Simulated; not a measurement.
The cost of calculations on CH7B3O

CH7B3O has 12 atoms, and is taken here as neutral and with spin multiplicity 3, which need not be its ground state. A run at the PBE0-D4/def2-TZVP level (197 basis functions) needed 9.5 s, on 4 threads of an Arm Neoverse V2. Every run below took under a minute.

Neighbour distances: C–O 1.13 Å, B–C 1.53 Å, B–B 1.76 to 1.84 Å, B–H 1.21 to 1.33 Å. Single points, run with an electronic-structure code. Settings: def2-TZVP (197 functions); unrestricted; no search from other starts. Each run used 4 threads of an Arm Neoverse V2.

Method     Energy (hartree)  Wall time  Notes
PBE-D4     −191.66362        7.0 s      started from an earlier run
r²SCAN-D4  −191.80350        14 s       started from an earlier run
PBE0-D4    −191.67572        9.5 s

No ratio to PBE-D4 is drawn for r²SCAN-D4 or PBE0-D4, because of different settings or a start from an earlier run.

The PBE0-D4 run was launched with:
    dft run in.yaml --threads 4 --pin off --events-out ev --progress --plain --max-ram 3916MiB

Each time is the wall time of a single run on a host shared with other jobs, which makes it rough. The program was a development build of December 2026, and later builds may differ in speed. Results belong to these settings; their convergence is not shown here.
